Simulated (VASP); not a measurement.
# How long does r²SCAN take for K2TiF6?

The system is a crystal of composition K2TiF6 with a charge of +1 per cell. A run at the r²SCAN level (9 atoms, 6×6×6 k mesh) needed 49 min in VASP, with 1 MPI rank on an Intel Xeon.

Cell: 9 atoms, space group P-3m1, edges of 5.596, 5.596 and 4.490 Å, angles of 90°, 90° and 120°, 13.53 Å³ per atom. Single point with forces and stress, computed with VASP 6.6.1. Settings: plane waves to 660 eV with PAW (F, K_sv, Ti_sv); a 6×6×6 k mesh; no spin polarisation; symmetry off. r²SCAN took 49 min with 1 MPI rank on an Intel Xeon. Result: no gap, largest force 0.214 eV/Å.

The time of r²SCAN includes a first step with PBE, which took 14 min.

Another cell: 9 atoms, space group P-3m1, edges of 6.011, 6.011 and 4.975 Å, angles of 90°, 90° and 120°, 17.30 Å³ per atom. Single point with forces and stress, run with VASP 6.6.1. Settings: plane waves to 600 eV with PAW (F, K_sv, Ti_sv); a 6×6×6 k mesh; no spin polarisation. PBE+U (U = 4 eV on Ti) took 3.5 min with 1 MPI rank on an Intel Xeon 6975P-C (Granite Rapids). Result: no gap, largest force 0.242 eV/Å.

A busy host probably lengthened the run of PBE+U.

Each step of the r²SCAN run was launched with `mpirun -np 1 vasp_std > vasp.out`.

Each time is the wall time of a single run on a host shared with other jobs, which makes it rough. Results belong to these settings; their convergence is not shown here.
